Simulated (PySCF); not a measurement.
# C6H4BClF2 at 2 levels of theory: results, times and hardware

C6H4BClF2 (SMILES FB(F)c1ccccc1Cl) has 14 atoms, and is taken here as neutral and with spin multiplicity 1. A TDDFT calculation at the PBE0/def2-SVPD level (245 basis functions) needed 43 s in PySCF, on 1 thread of an Arm Neoverse V2. Every run below took under a minute.

Neighbour distances include: C–Cl 1.72 Å, B–F 1.32 Å, C–C 1.38 to 1.40 Å, B–C 1.56 Å. TDDFT calculations with polarisability, computed with PySCF 2.14.0 (with in-house routines). Settings: def2-SVPD (245 functions); density fitting. Hardware for each run: 1 thread of an Arm Neoverse V2.

| Method | Lowest singlet excitation (eV) | HOMO–LUMO gap (eV) | Wall time | Notes |
| --- | --- | --- | --- | --- |
| revPBE | 4.30 | 3.87 | 43 s | 1 singlet and 2 triplets |
| PBE0 | 4.73 | 5.70 | 43 s | 6 singlets and 2 triplets |

No ratio is drawn from the two times, since the runs differ in settings.

Times are wall-clock times, each measured once on a host shared with other jobs, which makes it rough. Results belong to these settings; their convergence is not shown here.
